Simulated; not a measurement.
# Timings for C4H10S: LDA and PBE0

C4H10S has 15 atoms, and is taken here with a charge of +1 and with spin multiplicity 2. A run at the PBE0-D3(BJ)-ATM/def2-mTZVP level (128 basis functions) needed 22 s, on 4 threads of an Arm Neoverse V1. Every run below took under a minute.

Neighbour distances: C–S 1.80 to 1.82 Å, C–C 1.52 Å, C–H 1.09 to 1.10 Å. Single points, computed with an electronic-structure code. Hardware for each run: 4 threads of an Arm Neoverse V1.
- LDA (cc-pVTZ-DK, 294 functions; restricted open-shell; scalar-relativistic): 6.5 s; energy −554.64507 hartree
- PBE0-D3(BJ)-ATM (def2-mTZVP, 128 functions; unrestricted; also forces): 22 s; energy −556.04942 hartree

No ratio is drawn from the two times, since the runs differ in settings.

The PBE0-D3(BJ)-ATM/def2-mTZVP run was launched with `dft run in.yaml --threads 4 --pin off --events-out ev --progress --plain --max-ram 10444MiB`.

Times are wall-clock times, each measured once on a shared host, where other jobs can slow it. The program was a development build of December 2026, and later builds may differ in speed. Unless noted, its times include a search for a lower state from other starts. Results belong to these settings; their convergence is not shown here.
